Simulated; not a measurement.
Ir2Pb2O7 at 2 levels of theory: results, times and hardware

The system is a periodic cell of composition Ir2Pb2O7. A relaxation of the atoms at the r²SCAN level (22 atoms, 4×4×4 k mesh) finished in 84 s, on 4 threads of an Arm Neoverse N1.

Starting cell: 22 atoms, space group Fd-3m, edges of 7.281 Å, angles of 60°, 12.41 Å³ per atom. Relaxations of the atoms, run with an electronic-structure code. Further output: populations and field gradients. Settings: a 4×4×4 k mesh; no spin polarisation. Each run used 4 threads of an Arm Neoverse N1.

Method  Basis        Gap (eV)  Wall time
PBE     PAW, 420 eV  0.16      33 s
r²SCAN  PAW, 500 eV  0.21      84 s

No ratio is drawn from the two times, since the runs differ in settings.

The r²SCAN run was launched with:
    dft run input.yaml --threads 4 --pin off --max-ram 8192MiB --backend cpu --events-out ev --progress --plain --runs-dir out

Times are wall-clock times, each measured once on a shared host, where other jobs can slow it. The program was a development build of December 2026, and later builds may differ in speed. Gaps are read on the k mesh, which can miss the band edges. The results hold for the settings shown, and need not be converged.
